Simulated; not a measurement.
# What PBE and HSE06 cost for NiSi53

The system is a supercell of composition NiSi53 with a charge of +1 per cell. A run at the HSE06 level (54 atoms, 1×1×1 shifted k mesh) finished in 5.3 min, on 8 threads of an AMD EPYC 7R43 (Zen 3), building on an earlier run.

Cell: 54 atoms, edges of 11.603 Å, angles of 60°, 20.46 Å³ per atom. Single points with forces, computed with an electronic-structure code. Settings: spin-polarised; total moment held. Hardware for each run: 8 threads of an AMD EPYC 7R43 (Zen 3).
- PBE (plane waves to 420 eV with PAW (an earlier set); 2×2×2 shifted mesh; started from an earlier run; also populations, field gradients and analysis of states): 49 s; no gap, largest force 0.038 eV/Å, net moment 1.00 μB
- r²SCAN (plane waves to 500 eV with PAW (an earlier set); 2×2×2 shifted mesh): 1.9 min; no gap, largest force 0.053 eV/Å, net moment 1.00 μB
- HSE06 (plane waves to 420 eV with PAW (an earlier set); 1×1×1 shifted mesh; started from an earlier run; also populations, field gradients and analysis of states): 5.3 min; largest force 0.652 eV/Å

No ratio to PBE is drawn for r²SCAN or HSE06, since the runs differ in settings. At one k point in this cell, the results of HSE06 may be off.

The HSE06 run was launched with `dft run input.yaml --threads 8 --pin off --max-ram 18841MiB --backend cpu --events-out ev --progress --plain --runs-dir out`.

Times are wall-clock times, each measured once on a host shared with other jobs, which makes it rough. The program was a development build of December 2026, and later builds may differ in speed. With spin, its times can include a search for a lower state. Some runs may not have reached the lowest state. Results belong to these settings; their convergence is not shown here.
